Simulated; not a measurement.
Timings for CH6ClGa: PBE and PBE0

CH6ClGa has 9 atoms, and is taken here as neutral and with spin multiplicity 1. A geometry optimisation at the PBE0-D4/def2-SVP level (94 basis functions) needed 37 s, on 2 threads of an Arm Neoverse N1. Every run below took under a minute.

Neighbour distances at the start: Ga–Cl 2.22 Å, Ga–H 1.56 Å, C–H 1.10 to 1.11 Å. No bond of normal length joins GaH2Cl and CH4, which come within 2.58 Å. Geometry optimisation, computed with an electronic-structure code. Settings: def2-SVP (94 functions). PBE0-D4 took 37 s on 2 threads of an Arm Neoverse N1. Result: energy −2425.92954 hartree, dipole 2.21 D.

Neighbour distances at the start: Ga–Cl 2.22 Å, Ga–H 1.57 Å, C–H 1.11 Å. No bond of normal length joins GaH2Cl and CH4, which come within 2.58 Å. Geometry optimisation, computed with an electronic-structure code. Settings: def2-SVP (94 functions). PBE took 10 s on 2 threads of an Arm Neoverse V1. Result: energy −2425.82870 hartree, dipole 2.08 D.

The PBE0-D4 run was launched with:
    dft run input.yaml --threads 2 --pin off --max-ram 3072MiB --backend cpu --events-out ev --progress --plain --runs-dir out

Each time is the wall time of a single run on a host shared with other jobs, which makes it rough. The times of the program are those of a development build of December 2026. Unless noted, its times include a search for a lower state from other starts. The results hold for the settings shown, and need not be converged.
